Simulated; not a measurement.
# FeO at 7 levels of theory: results, times and hardware

FeO has 2 atoms, and is taken here with a charge of +1 and with spin multiplicity 6, which need not be its ground state. A run at the PBE0-D4/def2-SVP level (45 basis functions) needed 1.9 s, on 2 threads of an Intel Xeon at 2.7 GHz. Every run below took under a minute.

Neighbour distances: Fe–O 1.62 Å. Single points, run with an electronic-structure code. Settings: unrestricted. Hardware for each run: 2 threads of an Intel Xeon at 2.7 GHz.

| Method | Basis | Energy (hartree) | Wall time | Notes |
| --- | --- | --- | --- | --- |
| LDA | def2-TZVPP | −1335.61681 | 1.9 s |  |
| PBE-D4 | def2-TZVPP | −1338.30904 | 3.8 s |  |
| r²SCAN-D4 | def2-TZVPP | −1338.55975 | 2.4 s |  |
| B3LYP-D4 | def2-TZVPP | −1338.63199 | 2.2 s |  |
| PBE0-D4 | def2-SVP (45 functions) | −1338.02756 | 1.9 s |  |
| ωB97M-V | def2-TZVPP | −1338.49575 | 13 s |  |
| B2PLYP | def2-TZVPP | −1338.36781 | 6.5 s | 6 frozen orbitals |

No ratio to PBE-D4/def2-TZVPP is drawn for the higher levels, because of different settings or searches for a lower state.

The PBE0-D4/def2-SVP run was launched with `dft run input.yaml --threads 2 --pin off --max-ram 5120MiB --backend cpu --events-out ev --progress --plain --runs-dir out`.

Times are wall-clock times, each measured once on a host shared with other jobs, which makes it rough. The program was a development build of December 2026, and later builds may differ in speed. Unless noted, its times include a search for a lower state from other starts. The results hold for the settings shown, and need not be converged.
